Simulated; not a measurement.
# The cost of calculations on CH2BO

CH2BO has 5 atoms, and is taken here with a charge of +1 and with spin multiplicity 1. A run at the CCSD(T)/def2-TZVPP level (121 basis functions) finished in 6.0 s, on 2 threads of an Arm Neoverse V1. Every run below took under ten seconds.

Neighbour distances: B–O 1.20 Å, B–C 1.52 Å, C–H 1.09 Å. Single points, computed with an electronic-structure code. Settings: def2-TZVPP (121 functions). Each run used 2 threads of an Arm Neoverse V1.

| Method | Energy (hartree) | Correlation energy (hartree) | HOMO–LUMO gap (eV) | Wall time | Notes |
| --- | --- | --- | --- | --- | --- |
| PBE-D4 | −138.87492 | – | – | 0.75 s |  |
| r²SCAN-D4 | −138.96235 | – | – | 1.7 s |  |
| B3LYP-D4 | −139.05342 | – | – | 0.90 s |  |
| PBE0-D4 | −138.87119 | – | 3.97 | 0.85 s |  |
| ωB97M-V | −138.99053 | – | – | 3.0 s |  |
| CCSD(T) | −138.75975 | −0.48858 | – | 6.0 s | 3 frozen orbitals |

With matching settings and hardware, ωB97M-V took about 1.7 times as long as r²SCAN-D4, and CCSD(T) about 3.5 times. No ratio to r²SCAN-D4 is drawn for B3LYP-D4 or PBE0-D4, because of a very short run.

The CCSD(T) run was launched with `dft run in.yaml --threads 2 --pin off --events-out ev --progress --plain --max-ram 4352MiB`.

Each time is the wall time of a single run on a shared host, where other jobs can slow it. The times of the program are those of a development build of December 2026. Unless noted, its times include a search for a lower state from other starts. Results belong to these settings; their convergence is not shown here.
